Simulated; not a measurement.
# Timings for GeNOI: HF and r²SCAN

GeNOI has 4 atoms, and is taken here as neutral and with spin multiplicity 1. A run at the r²SCAN-D4/def2-SVP level (86 basis functions) finished in 4.2 s, on 2 threads of an AMD EPYC (Zen 3). Every run below took under ten seconds.

Neighbour distances: Ge–I 2.72 Å, N–I 2.10 Å, Ge–O 1.75 Å, N–O 1.35 Å. Single points, run with an electronic-structure code. Hardware for each run: 2 threads of an AMD EPYC (Zen 3).

| Method | Basis | Energy (hartree) | Wall time | Notes |
| --- | --- | --- | --- | --- |
| r²SCAN-D4 | def2-SVP (86 functions) | −2504.24209 | 4.2 s | no search from other starts; core potential |
| HF | STO-3G (55 functions) | −9029.89379 | 4.5 s |  |

No ratio is drawn from the two times, since the runs differ in settings.

The r²SCAN-D4/def2-SVP run was launched with `dft run input.yaml --threads 2 --pin off --max-ram 4350MiB --events-out events.jsonl --progress --plain --runs-dir runs`.

Times are wall-clock times, each measured once on a host shared with other jobs, which makes it rough. The program was a development build of December 2026, and later builds may differ in speed. Unless noted, its times include a search for a lower state from other starts. The results hold for the settings shown, and need not be converged.
